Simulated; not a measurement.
# The cost of calculations on GeH4O2Cl2

GeH4O2Cl2 has 9 atoms, and is taken here as neutral and with spin multiplicity 1. A geometry optimisation at the B3LYP/def2-SVP level (116 basis functions) finished in 29 s, on 4 threads of an AMD EPYC 7B13 (Zen 3). Every run below took under a minute.

Neighbour distances at the start: Ge–Cl 2.18 to 2.19 Å, Ge–O 1.76 Å, O–H 0.97 Å, H–H 0.72 Å. No bond of normal length joins GeH2O2Cl2 and H2, which come within 2.44 Å. Geometry optimisation, run with an electronic-structure code. Settings: def2-SVP (116 functions). B3LYP took 29 s on 4 threads of an AMD EPYC 7B13 (Zen 3). Result: energy −3149.76472 hartree, dipole 2.21 D.

Neighbour distances at the start: Ge–Cl 2.14 to 2.19 Å, Ge–O 1.72 Å, O–H 0.95 Å, H–H 0.71 Å. No bond of normal length joins GeH2O2Cl2 and H2, which come within 2.58 Å. Geometry optimisation, computed with an electronic-structure code. Settings: def2-SVP (116 functions). HF took 20 s on 2 threads of an Arm Neoverse V1. Result: energy −3145.85836 hartree, dipole 0.62 D.

The B3LYP run was launched with `dft run input.yaml --threads 4 --pin off --max-ram 5120MiB --backend cpu --events-out ev --progress --plain --runs-dir out`.

Each time is the wall time of a single run on a host shared with other jobs, which makes it rough. The times of the program are those of a development build of December 2026. Unless noted, its times include a search for a lower state from other starts. Results belong to these settings; their convergence is not shown here.
